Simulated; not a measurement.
AlSOF: results and run times by method

AlSOF (SMILES [O-][Al]([F])[S]) has 4 atoms, and is taken here with a charge of −1 and with spin multiplicity 2. A run at the CCSD(T)/def2-SVPD level (97 basis functions) took 26 s, on 2 threads of an Intel Xeon Platinum 8259CL (Cascade Lake).

Neighbour distances: Al–S 2.13 Å, Al–F 1.71 Å, Al–O 1.70 Å. Single points, run with an electronic-structure code. Settings: unrestricted. Each one ran with 2 threads of an Intel Xeon Platinum 8259CL (Cascade Lake).

Method   Basis                        Energy (hartree)  Correlation energy (hartree)  Wall time  Notes
PBE0     def2-TZVPD (169 functions)   −815.53485        –                             11 s       also forces
MP2      def2-TZVPPD (179 functions)  −814.72147        −0.69234                      51 s       12 frozen orbitals
CCSD(T)  def2-SVPD (97 functions)     −814.20144        −0.59749                      26 s       12 frozen orbitals

No ratio to PBE0/def2-TZVPD is drawn for MP2/def2-TZVPPD or CCSD(T)/def2-SVPD, since the runs differ in settings. The T1 diagnostic reaches 0.053, so coupled cluster is less dependable here than usual.

Another geometry was used too. Neighbour distances: Al–S 2.20 Å, Al–F 1.70 Å, Al–O 1.61 Å. Single point, computed with an electronic-structure code. Settings: def2-SVPD (97 functions); unrestricted; no search from other starts. r²SCAN-D4 took 2.9 s on 2 threads of an Intel Xeon Platinum 8259CL (Cascade Lake). Result: energy −815.41903 hartree.

The CCSD(T)/def2-SVPD run was launched with:
    dft run input.yaml --threads 2 --pin off --max-ram 4350MiB --events-out events.jsonl --progress --plain --runs-dir runs

Each time is the wall time of a single run on a host shared with other jobs, which makes it rough. The program was a development build of December 2026, and later builds may differ in speed. Unless noted, its times include a search for a lower state from other starts. Results belong to these settings; their convergence is not shown here.
